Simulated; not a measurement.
# What PBE and B2PLYP cost for C8H18MoO4

C8H18MoO4 has 31 atoms, and is taken here as neutral and with spin multiplicity 3, which need not be its ground state. A run at the B2PLYP/def2-mTZVP level (335 basis functions) needed 5.8 min, on 4 threads of an Arm Neoverse V1. Every run below took under ten minutes.

Neighbour distances: Mo–O 1.71 to 1.87 Å, C–O 1.45 Å, C–C 1.53 Å, C–H 1.11 Å. Single points, run with an electronic-structure code. Settings: unrestricted; no search from other starts; core potential. Hardware for each run: 4 threads of an Arm Neoverse V1.
- PBE-D4 (def2-SVP, 289 functions; started from an earlier run): 23 s; energy −683.70197 hartree
- r²SCAN-D4 (def2-SVP, 289 functions; started from an earlier run): 41 s; energy −684.08699 hartree
- PBE0-D4 (def2-SVP, 289 functions): 51 s; energy −683.67891 hartree
- B2PLYP (def2-mTZVP, 335 functions; 12 frozen orbitals; also forces): 5.8 min; energy −684.24460 hartree

No ratio to PBE-D4/def2-SVP is drawn for r²SCAN-D4/def2-SVP, PBE0-D4/def2-SVP or B2PLYP/def2-mTZVP, because of different settings or a start from an earlier run.

The B2PLYP/def2-mTZVP run was launched with `dft run in.yaml --threads 4 --pin off --events-out ev --progress --plain --max-ram 6963MiB`.

Each time is the wall time of a single run on a shared host, where other jobs can slow it. The program was a development build of December 2026, and later builds may differ in speed. The results hold for the settings shown, and need not be converged.
